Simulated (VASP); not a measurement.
# ScCoC2: results and run times by method

The system is a crystal of composition ScCoC2. A run at the r²SCAN level (8 atoms, 10×10×6 k mesh) finished in 15 min in VASP, with 1 MPI rank on an Intel Xeon (Emerald Rapids).

Cell: 8 atoms, space group P4/nmm, edges of 3.343, 3.343 and 7.181 Å, angles of 90°, 10.03 Å³ per atom. Single points with forces and stress, computed with VASP 6.6.1. Settings: a 10×10×6 k mesh; no spin polarisation. Each one ran with 1 MPI rank on an Intel Xeon (Emerald Rapids).

| Method | Basis | Gap (eV) | Pressure (GPa) | Largest force (eV/Å) | Wall time |
| --- | --- | --- | --- | --- | --- |
| PBEsol | PAW (C, Co, Sc_sv), 600 eV | none | −4.1 | 0.244 | 4.4 min |
| r²SCAN | PAW (C, Co, Sc_sv), 660 eV | none | 0.0 | 0.017 | 15 min |

No cost ratio is given, since the runs differ in settings. The time of r²SCAN includes a first step with PBE, which took 5.2 min.

Each step of the r²SCAN run was launched with `mpirun -np 1 vasp_std > vasp.out`.

Each time is the wall time of a single run on a shared host, where other jobs can slow it. Results belong to these settings; their convergence is not shown here.
